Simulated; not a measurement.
# Timings for CH5NSSi: LDA, CCSD(T) and more

CH5NSSi (SMILES NC([SiH3])=S) has 9 atoms, and is taken here as neutral and with spin multiplicity 1. A run at the CCSD(T)/def2-TZVPP level (216 basis functions) needed 93 s, on 2 threads of an Arm Neoverse V1. Every run below took under five minutes.

Neighbour distances include: C–S 1.64 Å, Si–C 1.89 Å, C–N 1.33 Å, Si–H 1.48 to 1.49 Å. Single points, run with an electronic-structure code. Each one ran with 2 threads of an Arm Neoverse V1.

| Method | Basis | Energy (hartree) | Correlation energy (hartree) | HOMO–LUMO gap (eV) | Dipole (D) | Wall time | Notes |
| --- | --- | --- | --- | --- | --- | --- | --- |
| LDA | def2-TZVPP (216 functions) | −780.24584 | – | 2.67 | – | 1.9 s |  |
| BLYP-D4 | def2-TZVPP (216 functions) | −783.58125 | – | 2.72 | – | 3.1 s |  |
| B97M-V | def2-TZVPP (216 functions) | −783.41875 | – | 3.13 | – | 12 s |  |
| r²SCAN-D4 | def2-TZVPP (216 functions) | −783.49750 | – | 3.04 | 3.90 | 7.5 s | also forces |
| HSE06-D4 | def2-TZVPP (216 functions) | −783.21577 | – | 3.97 | – | 4.8 s |  |
| PBE0-D4 | def2-TZVPP (216 functions) | −783.23523 | – | 4.74 | – | 4.2 s |  |
| ωB97X-V | def2-TZVPP (216 functions) | −783.46461 | – | 9.20 | – | 12 s |  |
| PBE-QIDH | def2-TZVPP (216 functions) | −783.04129 | – | – | – | 8.0 s | 12 frozen orbitals |
| MP2 | def2-QZVPP (404 functions) | −782.48618 | −0.71794 | – | – | 25 s | 12 frozen orbitals |
| RPA@PBE | def2-TZVPP (216 functions) | −782.82279 | −1.13446 | – | – | 6.5 s | 12 frozen orbitals |
| CCSD(T) | def2-TZVPP (216 functions) | −782.48702 | −0.74356 | – | – | 93 s | 12 frozen orbitals |

At the same numerical settings on the same kind of machine, PBE-QIDH/def2-TZVPP took about 4.3 times as long as LDA/def2-TZVPP, RPA@PBE/def2-TZVPP about 3.5 times and CCSD(T)/def2-TZVPP about 50 times. No ratio to LDA/def2-TZVPP is drawn for r²SCAN-D4/def2-TZVPP or MP2/def2-QZVPP, since the runs differ in settings.

The CCSD(T)/def2-TZVPP run was launched with `dft run in.yaml --threads 2 --pin off --events-out ev --progress --plain --max-ram 4352MiB`.

Each time is the wall time of a single run on a shared host, where other jobs can slow it. The program was a development build of December 2026, and later builds may differ in speed. Unless noted, its times include a search for a lower state from other starts. The results hold for the settings shown, and need not be converged.
